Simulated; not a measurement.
# What HF and r²SCAN cost for C2HAlSi

C2HAlSi (SMILES C1=[C]2[Al+][Si-]12) has 5 atoms, and is taken here as neutral and with spin multiplicity 1. A run at the r²SCAN-D4/def2-SVP level (69 basis functions) finished in 3.9 s, on 1 thread of an Intel Xeon at 2.5 GHz (Skylake/Cascade Lake).

Neighbour distances include: Al–Si 2.53 Å, Si–C 1.90 to 2.06 Å, Al–C 2.01 Å, C–C 1.31 Å. Single points, run with an electronic-structure code. Hardware for each run: 1 thread of an Intel Xeon at 2.5 GHz (Skylake/Cascade Lake).

| Method | Basis | Energy (hartree) | HOMO–LUMO gap (eV) | Wall time | Notes |
| --- | --- | --- | --- | --- | --- |
| r²SCAN-D4 | def2-SVP (69 functions) | −608.28766 | 1.65 | 3.9 s | no search from other starts |
| HF | STO-3G (29 functions) | −599.81280 | – | 0.70 s |  |

No ratio is drawn from the two times, since the runs differ in settings.

The r²SCAN-D4/def2-SVP run was launched with `dft run input.yaml --threads 1 --pin off --max-ram 2610MiB --events-out events.jsonl --progress --plain --runs-dir runs`.

Times are wall-clock times, each measured once on a host shared with other jobs, which makes it rough. The times of the program are those of a development build of December 2026. Unless noted, its times include a search for a lower state from other starts. The results hold for the settings shown, and need not be converged.
